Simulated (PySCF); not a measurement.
# The cost of calculations on C8H12LaN2

C8H12LaN2 has 23 atoms, and is taken here with a charge of −1 and with spin multiplicity 1. A run at the B3LYP level (233 basis functions) needed 34 s in PySCF, on 4 threads of an Arm Neoverse V1, building on an earlier run. Every run below took under five minutes.

Neighbour distances include: La–N 2.37 Å, La–C 2.83 to 2.90 Å, C–C 1.42 to 1.43 Å, N–H 1.03 Å. Single points with forces, computed with PySCF 2.14.0. Settings: La lcecp-1-SVP with ECP46, C def2-SVP, H def2-SVP, N def2-SVP (233 functions); density fitting; started from an earlier run. Each run used 4 threads of an Arm Neoverse V1.
- B3LYP: 34 s; energy −452.97918 hartree, HOMO–LUMO gap 3.60 eV
- CAM-B3LYP: 50 s; energy −452.68415 hartree, HOMO–LUMO gap 5.64 eV
- ωB97X: 2.1 min; energy −452.84995 hartree, HOMO–LUMO gap 7.29 eV

No ratio to B3LYP is drawn for CAM-B3LYP or ωB97X, because of a start from an earlier run.

The B3LYP run was launched with `OMP_NUM_THREADS=4 python run.py`.

Times are wall-clock times, each measured once on a shared host, where other jobs can slow it. Results belong to these settings; their convergence is not shown here.
